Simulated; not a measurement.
# What HF and r²SCAN cost for CHBCl2F2

CHBCl2F2 has 7 atoms, and is taken here as neutral and with spin multiplicity 1. A run at the r²SCAN-D4/def2-SVP level (97 basis functions) took 1.4 s, on 1 thread of an Intel Xeon 6975P-C (Granite Rapids).

Neighbour distances include: C–Cl 1.75 to 1.85 Å, B–Cl 2.19 Å, C–F 1.34 Å, B–F 1.32 Å. Single points, computed with an electronic-structure code. Each run used 1 thread of an Intel Xeon 6975P-C (Granite Rapids).

| Method | Basis | Energy (hartree) | HOMO–LUMO gap (eV) | Wall time | Notes |
| --- | --- | --- | --- | --- | --- |
| r²SCAN-D4 | def2-SVP (97 functions) | −1183.00444 | 6.26 | 1.4 s | no search from other starts |
| HF | STO-3G (39 functions) | −1167.62753 | – | 0.20 s |  |

No ratio is drawn from the two times, since the runs differ in settings.

The r²SCAN-D4/def2-SVP run was launched with `dft run input.yaml --threads 1 --pin off --max-ram 2610MiB --events-out events.jsonl --progress --plain --runs-dir runs`.

Each time is the wall time of a single run on a host shared with other jobs, which makes it rough. The program was a development build of December 2026, and later builds may differ in speed. Unless noted, its times include a search for a lower state from other starts. Results belong to these settings; their convergence is not shown here.
